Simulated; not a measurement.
How long does CCSD(T) take for NaPH2?

NaPH2 has 4 atoms, and is taken here with a charge of +1 and with spin multiplicity 4, which need not be its ground state. A run at the CCSD(T)/def2-QZVPP level (188 basis functions) took 25 s, on 4 threads of an Arm Neoverse V1. Every run below took under a minute.

Neighbour distances: P–H 1.42 to 1.43 Å. No bond of normal length joins PH2 and Na, which come within 3.69 Å. Single points, run with an electronic-structure code.

Method    Basis                       Energy (hartree)  Correlation energy (hartree)  Wall time  Hardware                                            Notes
PBE       6-31G (30 functions)        −504.05944        –                             1.2 s      1 thread, AMD EPYC 7B13 (Zen 3)                     unrestricted
B97M-V    6-31G (30 functions)        −504.20935        –                             6.0 s      1 thread, AMD EPYC 7B13 (Zen 3)                     unrestricted
r²SCAN    6-31G (30 functions)        −504.28091        –                             3.1 s      1 thread, AMD EPYC 7B13 (Zen 3)                     unrestricted
HF        6-31G (30 functions)        −503.29784        –                             0.21 s     1 thread, AMD EPYC 7B13 (Zen 3)                     unrestricted
B3LYP     6-31G (30 functions)        −504.36725        –                             1.2 s      1 thread, AMD EPYC 7B13 (Zen 3)                     unrestricted
PBE0      6-31G (30 functions)        −504.10252        –                             1.3 s      1 thread, AMD EPYC 7B13 (Zen 3)                     unrestricted
ωB97M-V   6-31G (30 functions)        −504.27860        –                             7.0 s      1 thread, AMD EPYC 7B13 (Zen 3)                     unrestricted
B2PLYP    6-31G (30 functions)        −504.05852        –                             1.4 s      1 thread, AMD EPYC 7B13 (Zen 3)                     10 frozen orbitals; unrestricted
RPA@PBE   6-31G (30 functions)        −503.39410        −0.10980                      2.6 s      1 thread, AMD EPYC 7B13 (Zen 3)                     10 frozen orbitals; unrestricted
CCSD(T)   6-31G (30 functions)        −503.35474        −0.05690                      0.81 s     1 thread, AMD EPYC 7B13 (Zen 3)                     10 frozen orbitals; unrestricted
CCSD(T)   def2-TZVPP (102 functions)  −503.52767        −0.14046                      3.7 s      1 × NVIDIA H100 + 2 threads, AMD EPYC 7R13 (Zen 3)  10 frozen orbitals; unrestricted
CCSD(T)   def2-QZVPP (188 functions)  −503.55300        −0.14839                      25 s       4 threads, Arm Neoverse V1                          10 frozen orbitals; unrestricted
CCSDT(Q)  6-31G (30 functions)        −503.35507        −0.05722                      2.4 s      1 thread, AMD EPYC 7B13 (Zen 3)                     10 frozen orbitals; unrestricted
CCSDTQ    6-31G (30 functions)        −503.35507        −0.05723                      21 s       1 thread, AMD EPYC 7B13 (Zen 3)                     10 frozen orbitals; unrestricted
full CI   6-31G (30 functions)        −503.35505        –                             12 s       1 thread, AMD EPYC 7B13 (Zen 3)                     10 frozen orbitals; restricted open-shell

No ratio to PBE/6-31G is drawn for the higher levels, because of different hardware or settings or searches for a lower state. CCSDTQ/6-31G lies 0.33 millihartree below CCSD(T)/6-31G.

The CCSD(T)/def2-QZVPP run was launched with:
    dft run in.yaml --threads 4 --pin off --events-out ev --progress --plain --max-ram 9574MiB

Each time is the wall time of a single run on a host shared with other jobs, which makes it rough. Other jobs may have used the GPU too. The times of the program are those of a development build of December 2026. Unless noted, its times include a search for a lower state from other starts. The results hold for the settings shown, and need not be converged.
